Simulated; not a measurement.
# Li2Al2 at 10 levels of theory: results, times and hardware

Li2Al2 has 4 atoms, and is taken here with a charge of −1 and with spin multiplicity 2. A run at the RPA@PBE/def2-TZVPD level (120 basis functions) finished in 2.0 s, on 4 threads of an Intel Xeon Platinum 8259CL (Cascade Lake), building on an earlier run.

Neighbour distances: Al–Al 2.51 Å, Li–Al 2.72 Å, Li–Li 3.05 Å. Single points, computed with an electronic-structure code. Settings: unrestricted. Each run used 4 threads of an Intel Xeon Platinum 8259CL (Cascade Lake).

| Method | Basis | Energy (hartree) | Correlation energy (hartree) | Wall time | Notes |
| --- | --- | --- | --- | --- | --- |
| BLYP-D4 | def2-TZVPD (120 functions) | −499.92226 | – | 1.6 s | no search from other starts; started from an earlier run |
| PBE-D4 | def2-TZVPD (120 functions) | −499.61569 | – | 1.6 s | no search from other starts; started from an earlier run |
| r²SCAN-D4 | def2-TZVPD (120 functions) | −499.85581 | – | 6.5 s | no search from other starts; started from an earlier run; also forces |
| HF | STO-3G (28 functions) | −492.56511 | – | 0.20 s | no search from other starts |
| BHLYP-D4 | def2-TZVPD (120 functions) | −499.89985 | – | 2.8 s | no search from other starts; started from an earlier run |
| LC-ωPBE | def2-TZVPD (120 functions) | −499.68583 | – | 5.5 s | no search from other starts; started from an earlier run |
| r²SCANh-D4 | def2-TZVPD (120 functions) | −499.85001 | – | 7.0 s | no search from other starts; started from an earlier run |
| PBE-QIDH | def2-SVPD (72 functions) | −499.26546 | – | 6.0 s | 10 frozen orbitals |
| MP2 | def2-TZVPD (120 functions) | −498.93137 | −0.21176 | 1.4 s | 10 frozen orbitals; no search from other starts; started from an earlier run |
| RPA@PBE | def2-TZVPD (120 functions) | −499.16765 | −0.48403 | 2.0 s | 10 frozen orbitals; no search from other starts; started from an earlier run |

No ratio to PBE-D4/def2-TZVPD is drawn for the higher levels, because of different settings or a start from an earlier run. The highest filled level lies above zero in at least one run, where the extra charge is then held only by the finite basis. ⟨S²⟩ of the unrestricted determinant reaches 1.80, against 0.75 for a pure spin state.

The RPA@PBE/def2-TZVPD run was launched with `dft run in.yaml --threads 4 --pin off --events-out ev --progress --plain --max-ram 3916MiB`.

Times are wall-clock times, each measured once on a shared host, where other jobs can slow it. The times of the program are those of a development build of December 2026. Unless noted, its times include a search for a lower state from other starts. Results belong to these settings; their convergence is not shown here.
